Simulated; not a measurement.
# How long does CCSD(T) take for C6H6O?

C6H6O has 13 atoms, and is taken here with a charge of +1 and with spin multiplicity 2. A run at the CCSD(T)/def2-TZVPP level (301 basis functions) needed 31 s, on one NVIDIA H100 GPU and 2 threads of an AMD EPYC 7R13 (Zen 3). Every run below took under a minute.

Neighbour distances: C–O 1.21 Å, C–C 1.34 to 1.52 Å, C–H 1.08 to 1.10 Å. Single points, run with an electronic-structure code. Settings: unrestricted. Each run used one NVIDIA H100 GPU and 2 threads of an AMD EPYC 7R13 (Zen 3).

| Method | Basis | Energy (hartree) | Correlation energy (hartree) | Wall time | Notes |
| --- | --- | --- | --- | --- | --- |
| PBE-D4 | def2-TZVPP (301 functions) | −306.86859 | – | 9.5 s |  |
| r²SCAN-D4 | def2-TZVPP (301 functions) | −307.06610 | – | 11 s |  |
| B3LYP-D4 | def2-TZVPP (301 functions) | −307.25496 | – | 8.5 s |  |
| PBE0-D4 | def2-TZVPP (301 functions) | −306.87898 | – | 9.0 s |  |
| ωB97M-V | def2-TZVPP (301 functions) | −307.11058 | – | 8.5 s |  |
| B2PLYP | def2-TZVPP (301 functions) | −306.97083 | – | 11 s | 7 frozen orbitals |
| MP2 | def2-QZVPP (579 functions) | −306.54790 | −1.16206 | 10 s | 7 frozen orbitals |
| CCSD(T) | def2-TZVPP (301 functions) | −306.57586 | −1.20311 | 31 s | 7 frozen orbitals |

No ratio to PBE-D4/def2-TZVPP is drawn for the higher levels, because of different settings or searches for a lower state. ⟨S²⟩ of the unrestricted determinant reaches 1.08, against 0.75 for a pure spin state.

The CCSD(T)/def2-TZVPP run was launched with `dft run in.yaml --threads 2 --pin off --events-out ev --progress --plain --max-ram 32768MiB --backend cuda --devices 0, --max-vram 18GiB`.

Times are wall-clock times, each measured once on a shared host, where other jobs can slow it. Other jobs may have used the GPU too. The program was a development build of December 2026, and later builds may differ in speed. Unless noted, its times include a search for a lower state from other starts. The results hold for the settings shown, and need not be converged.
